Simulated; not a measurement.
# The cost of calculations on K2H2

K2H2 has 4 atoms, and is taken here as neutral and with spin multiplicity 3, which need not be its ground state. A run at the CCSD(T)/def2-TZVPP level (94 basis functions) needed 8.0 s, on 4 threads of an Arm Neoverse N1, building on an earlier run. Every run below took under ten seconds.

Neighbour distances: H–H 0.74 Å. No bond of normal length joins K, K and H2, which come within 4.75 Å. Single points, computed with an electronic-structure code. Settings: unrestricted; no search from other starts. Hardware for each run: 4 threads of an Arm Neoverse N1.

| Method | Basis | Energy (hartree) | Correlation energy (hartree) | Wall time | Notes |
| --- | --- | --- | --- | --- | --- |
| PBE-D4 | def2-TZVP (78 functions) | −1200.55064 | – | 1.9 s | started from an earlier run |
| B97M-V | def2-TZVP (78 functions) | −1200.68558 | – | 8.5 s | started from an earlier run |
| r²SCAN-D4 | def2-TZVP (78 functions) | −1200.91286 | – | 3.7 s | started from an earlier run |
| HF | STO-3G (28 functions) | −1187.27203 | – | 0.15 s |  |
| BHLYP-D4 | def2-TZVP (78 functions) | −1201.01178 | – | 1.9 s | started from an earlier run |
| CAM-B3LYP-D4 | def2-TZVP (78 functions) | −1201.03571 | – | 2.0 s | started from an earlier run |
| ωB97M-V | def2-TZVP (78 functions) | −1200.91844 | – | 8.0 s | started from an earlier run |
| MP2 | def2-TZVP (78 functions) | −1199.78430 | −0.34647 | 0.55 s | 10 frozen orbitals; started from an earlier run |
| RPA@PBE | def2-TZVP (78 functions) | −1200.00777 | −0.57828 | 2.2 s | 10 frozen orbitals; started from an earlier run |
| CCSD(T) | def2-TZVPP (94 functions) | −1199.82377 | −0.38549 | 8.0 s | 10 frozen orbitals; started from an earlier run |

No ratio to PBE-D4/def2-TZVP is drawn for the higher levels, because of different settings or a start from an earlier run.

The CCSD(T)/def2-TZVPP run was launched with `dft run in.yaml --threads 4 --pin off --events-out ev --progress --plain --max-ram 3916MiB`.

Each time is the wall time of a single run on a host shared with other jobs, which makes it rough. The times of the program are those of a development build of December 2026. Results belong to these settings; their convergence is not shown here.
